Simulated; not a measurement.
# Timings for C2H2FNOZn: LDA, CCSD(T) and more

C2H2FNOZn (SMILES N=C1O[CH]1[Zn][F]) has 8 atoms, and is taken here as neutral and with spin multiplicity 1. A run at the CCSD(T)/def2-TZVPP level (247 basis functions) finished in 4.7 min, on 4 threads of an Arm Neoverse V1. Every run below took under five minutes.

Neighbour distances include: Zn–F 1.74 Å, Zn–C 1.92 Å, C–O 1.34 to 1.52 Å, C–N 1.24 Å. Single points, run with an electronic-structure code. Each one ran with 4 threads of an Arm Neoverse V1.

| Method | Basis | Energy (hartree) | Correlation energy (hartree) | HOMO–LUMO gap (eV) | Dipole (D) | Wall time | Notes |
| --- | --- | --- | --- | --- | --- | --- | --- |
| LDA | def2-TZVPP (247 functions) | −2081.53413 | – | 4.70 | – | 1.4 s |  |
| revPBE-D4 | def2-TZVPP (247 functions) | −2086.53729 | – | 4.79 | – | 2.3 s |  |
| B97M-V | def2-TZVPP (247 functions) | −2086.30246 | – | 5.24 | – | 11 s |  |
| r²SCAN-D4 | def2-TZVPP (247 functions) | −2086.56320 | – | 5.35 | 2.02 | 5.5 s | also forces |
| HSE06-D4 | def2-TZVPP (247 functions) | −2086.13493 | – | 6.34 | – | 4.0 s |  |
| LC-ωPBE | def2-TZVPP (247 functions) | −2086.30265 | – | 11.94 | – | 2.9 s |  |
| PBE0-D4 | def2-TZVPP (247 functions) | −2086.15062 | – | 7.11 | – | 3.7 s |  |
| PBE-QIDH | def2-TZVPP (247 functions) | −2085.85032 | – | – | – | 7.0 s | 14 frozen orbitals |
| MP2 | def2-QZVPP (445 functions) | −2085.20275 | −1.61494 | – | – | 22 s | 14 frozen orbitals |
| RPA@PBE | def2-TZVPP (247 functions) | −2085.57367 | −2.14564 | – | – | 6.5 s | 14 frozen orbitals |
| CCSD(T) | def2-TZVPP (247 functions) | −2085.04781 | −1.51663 | – | – | 4.7 min | 14 frozen orbitals |

With matching settings and hardware, PBE-QIDH/def2-TZVPP took about 4.8 times as long as LDA/def2-TZVPP, RPA@PBE/def2-TZVPP about 4.5 times and CCSD(T)/def2-TZVPP about 200 times. No ratio to LDA/def2-TZVPP is drawn for r²SCAN-D4/def2-TZVPP or MP2/def2-QZVPP, since the runs differ in settings.

The CCSD(T)/def2-TZVPP run was launched with `dft run in.yaml --threads 4 --pin off --events-out ev --progress --plain --max-ram 10444MiB`.

Each time is the wall time of a single run on a shared host, where other jobs can slow it. The times of the program are those of a development build of December 2026. Unless noted, its times include a search for a lower state from other starts. Results belong to these settings; their convergence is not shown here.
